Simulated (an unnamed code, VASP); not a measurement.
# What r²SCAN cost for TlAsF4

The system is a crystal of composition TlAsF4. A relaxation of cell and atoms at the r²SCAN+rVV10 level (6 atoms, 6×6×4 k mesh) finished in 49 min in VASP, with 1 MPI rank on an Intel Xeon.

Starting cell: 6 atoms, space group P4/mmm, edges of 4.085, 4.085 and 6.608 Å, angles of 90°, 18.38 Å³ per atom. Relaxation of cell and atoms, computed with VASP 6.6.1. Settings: plane waves to 660 eV with PAW (As, F, Tl_d); a 6×6×4 k mesh; no spin polarisation. r²SCAN+rVV10 took 49 min with 1 MPI rank on an Intel Xeon. Result: relaxed volume 17.94 Å³/atom, gap 1.46 eV.

The time of r²SCAN+rVV10 includes a first relaxation with PBE, which took 6.4 min.

Starting cell: 6 atoms, space group P4/mmm, edges of 4.070, 4.070 and 5.858 Å, angles of 90°, 16.17 Å³ per atom. Relaxation of cell and atoms, computed with the unnamed code. Further output: fields on a grid. Settings: plane waves to 420 eV with PAW; a 6×6×4 k mesh; no spin polarisation; PBEsol. Result: relaxed volume 14.87 Å³/atom, gap 2.54 eV.

Each step of the r²SCAN+rVV10 run was launched with `mpirun -np 1 vasp_std > vasp.out`.

Times are wall-clock times, each measured once on a shared host, where other jobs can slow it. The unnamed code was a development build of December 2026. Gaps are read on the k mesh, which can miss the band edges. The results hold for the settings shown, and need not be converged.
